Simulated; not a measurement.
# Timings for C3H2ClFO: HF and r²SCAN

C3H2ClFO (SMILES O=CC(Cl)=CF) has 8 atoms, and is taken here as neutral and with spin multiplicity 1. A run at the r²SCAN-D4/def2-SVP level (98 basis functions) finished in 1.4 s, on 2 threads of an Intel Xeon at 2.7 GHz. Every run below took under ten seconds.

Neighbour distances include: C–Cl 1.72 Å, C–F 1.32 Å, C–O 1.20 Å, C–C 1.34 to 1.48 Å. Single points, run with an electronic-structure code. Each run used 2 threads of an Intel Xeon at 2.7 GHz.
- r²SCAN-D4 (def2-SVP, 98 functions; no search from other starts): 1.4 s; energy −750.19889 hartree
- HF (STO-3G, 36 functions): 0.24 s; energy −739.75483 hartree

No ratio is drawn from the two times, since the runs differ in settings.

The r²SCAN-D4/def2-SVP run was launched with `dft run input.yaml --threads 2 --pin off --max-ram 4350MiB --events-out events.jsonl --progress --plain --runs-dir runs`.

Times are wall-clock times, each measured once on a shared host, where other jobs can slow it. The program was a development build of December 2026, and later builds may differ in speed. Unless noted, its times include a search for a lower state from other starts. The results hold for the settings shown, and need not be converged.
